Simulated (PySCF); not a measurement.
How long does PBE0 take for C3H5O3?

C3H5O3 (SMILES O=C1OCC[OH+]1) has 11 atoms, and is taken here with a charge of +1 and with spin multiplicity 1. A run at the PBE0-D3(BJ)/def2-TZVP level (216 basis functions) finished in 16 s in PySCF, on 1 thread of an Arm Neoverse N1. Every run below took under a minute.

Neighbour distances: C–O 1.15 to 1.62 Å, C–C 1.52 Å, O–H 0.98 Å, C–H 1.10 Å. Single points, run with PySCF 2.14.0 (with in-house routines). Settings: density fitting.

Method         Basis                      Energy (hartree)  HOMO–LUMO gap (eV)  Wall time  Hardware
r²SCAN-D3(BJ)  6-311+G** (162 functions)  −342.61216        7.71                23 s       1 thread, Arm Neoverse V2
HF             def2-TZVP (216 functions)  −340.94975        17.02               5.2 s      1 thread, Arm Neoverse N1
B97-2          def2-TZVP (216 functions)  −342.70655        9.43                16 s       1 thread, Arm Neoverse N1
PBE0-D3(BJ)    def2-TZVP (216 functions)  −342.45660        9.73                16 s       1 thread, Arm Neoverse N1

With matching settings and hardware, PBE0-D3(BJ)/def2-TZVP took about 3.1 times as long as HF/def2-TZVP.

Each time is the wall time of a single run on a host shared with other jobs, which makes it rough. Results belong to these settings; their convergence is not shown here.
